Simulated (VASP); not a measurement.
# The cost of calculations on Hf7SiO16

The system is a supercell of composition Hf7SiO16. A run at the r²SCAN level (24 atoms, 3×3×3 k mesh) finished in 34 min in VASP, with 1 MPI rank on an Intel Xeon Platinum 8259CL (Cascade Lake).

Cell: 24 atoms, edges of 7.234 Å, angles of 60°, 11.15 Å³ per atom. Single points with forces and stress, run with VASP 6.6.1. Settings: plane waves to 520 eV with PAW (Hf_pv, O, Si); a 3×3×3 k mesh; no spin polarisation. Hardware for each run: 1 MPI rank on an Intel Xeon Platinum 8259CL (Cascade Lake).

| Method | Gap (eV) | Pressure (GPa) | Largest force (eV/Å) | Wall time | Notes |
| --- | --- | --- | --- | --- | --- |
| PBE | 1.61 | −12.1 | 0.121 | 9.8 min | also fields on a grid |
| r²SCAN | 2.09 | −18.4 | 0.123 | 34 min | also field gradients |

No ratio is drawn from the two times, since the runs differ in settings. From PBE to r²SCAN the gap goes from 1.61 to 2.09 eV. The time of r²SCAN includes a first step with PBE, which took 6.4 min.

Each step of the r²SCAN run was launched with `mpirun -np 1 vasp_std > vasp.out`.

Times are wall-clock times, each measured once on a host shared with other jobs, which makes it rough. Gaps lie between the cell's highest filled and lowest empty level on the k mesh. Results belong to these settings; their convergence is not shown here.
